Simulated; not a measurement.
# How long does CCSD(T) take for C6H12?

C6H12 (SMILES C=CCCCC) has 18 atoms, and is taken here as neutral and with spin multiplicity 1. A run at the CCSD(T)/def2-TZVPP level (354 basis functions) finished in 9.5 s, on one NVIDIA H100 GPU and 2 threads of an AMD EPYC 7R13 (Zen 3). Every run below took under ten seconds.

Neighbour distances: C–C 1.33 to 1.53 Å, C–H 1.08 to 1.10 Å. Single points, run with an electronic-structure code. Hardware for each run: one NVIDIA H100 GPU and 2 threads of an AMD EPYC 7R13 (Zen 3).

| Method | Basis | Energy (hartree) | Correlation energy (hartree) | HOMO–LUMO gap (eV) | Dipole (D) | Wall time | Notes |
| --- | --- | --- | --- | --- | --- | --- | --- |
| PBE-D4 | def2-TZVPP (354 functions) | −235.60070 | – | 5.54 | 0.47 | 3.3 s | also forces |
| r²SCAN-D4 | def2-TZVPP (354 functions) | −235.77914 | – | 5.99 | 0.48 | 3.0 s | also forces |
| PBE0-D4 | def2-TZVPP (354 functions) | −235.64318 | – | 7.70 | – | 2.3 s |  |
| ωB97M-V | def2-TZVPP (354 functions) | −235.79118 | – | 11.98 | 0.43 | 6.0 s | also forces |
| ωB97X-V | def2-TZVPP (354 functions) | −235.86344 | – | 12.27 | – | 3.6 s |  |
| B2PLYP | def2-TZVPP (354 functions) | −235.69878 | – | – | – | 3.0 s | 6 frozen orbitals |
| MP2 | def2-QZVPP (702 functions) | −235.36932 | −1.09610 | – | – | 7.0 s | 6 frozen orbitals |
| CCSD(T) | def2-TZVPP (354 functions) | −235.40348 | −1.14124 | – | – | 9.5 s | 6 frozen orbitals |

No ratio to PBE-D4/def2-TZVPP is drawn for the higher levels, because of different settings or a GPU on a shared host.

The CCSD(T)/def2-TZVPP run was launched with `dft run in.yaml --threads 2 --pin off --events-out ev --progress --plain --max-ram 22528MiB --backend cuda --devices 0, --max-vram 18GiB`.

Each time is the wall time of a single run on a host shared with other jobs, which makes it rough. Other jobs may have used the GPU too. The times of the program are those of a development build of December 2026. Unless noted, its times include a search for a lower state from other starts. Results belong to these settings; their convergence is not shown here.
